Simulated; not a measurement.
# The cost of calculations on CH3BLi2

CH3BLi2 has 7 atoms, and is taken here as neutral and with spin multiplicity 1. A run at the r²SCAN-D4/def2-SVP level (61 basis functions) needed 0.91 s, on 2 threads of an Arm Neoverse V2. Every run below took under ten seconds.

Neighbour distances include: B–C 1.40 Å, Li–C 2.32 Å, Li–B 2.01 to 2.50 Å, Li–Li 3.12 Å. Single points, computed with an electronic-structure code. Each one ran with 2 threads of an Arm Neoverse V2.
- r²SCAN-D4 (def2-SVP, 61 functions; no search from other starts): 0.91 s; energy −79.57184 hartree
- HF (STO-3G, 23 functions): 0.06 s; energy −78.08148 hartree

No ratio is drawn from the two times, since the runs differ in settings.

The r²SCAN-D4/def2-SVP run was launched with `dft run input.yaml --threads 2 --pin off --max-ram 4350MiB --events-out events.jsonl --progress --plain --runs-dir runs`.

Each time is the wall time of a single run on a shared host, where other jobs can slow it. The times of the program are those of a development build of December 2026. Unless noted, its times include a search for a lower state from other starts. The results hold for the settings shown, and need not be converged.
